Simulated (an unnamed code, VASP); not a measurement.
# How long does HSE06 take for Sn6Ge2?

The system is an interface cell of composition Sn6Ge2. A run at the HSE06 level (8 atoms, 4×4×1 k mesh) took 13 s in the unnamed code, on one NVIDIA GB300 GPU and 8 threads of an Arm Neoverse V2.

Cell: 8 atoms, edges of 4.624, 4.624 and 12.237 Å, angles of 90°. Single point with forces, populations and analysis of states, run with the unnamed code. Settings: plane waves to 420 eV with PAW; a 4×4×1 k mesh; no spin polarisation. HSE06 took 13 s on one NVIDIA GB300 GPU and 8 threads of an Arm Neoverse V2. Result: no gap, largest force 0.064 eV/Å.

The cell is the same as above. Single point with forces and stress, run with VASP 6.6.1. Settings: plane waves to 410 eV with PAW (Ge_d, Sn_d); a 6×6×2 k mesh; no spin polarisation; PBEsol with 1 MPI rank on an Intel Xeon. Result: no gap, largest force 0.025 eV/Å.

Each time is the wall time of a single run on a host shared with other jobs, which makes it rough. Other jobs may have used the GPU too. The times of the unnamed code are those of a development build of December 2026. The 4×4×1 mesh is coarse, and a denser one would cost more. Results belong to these settings; their convergence is not shown here.
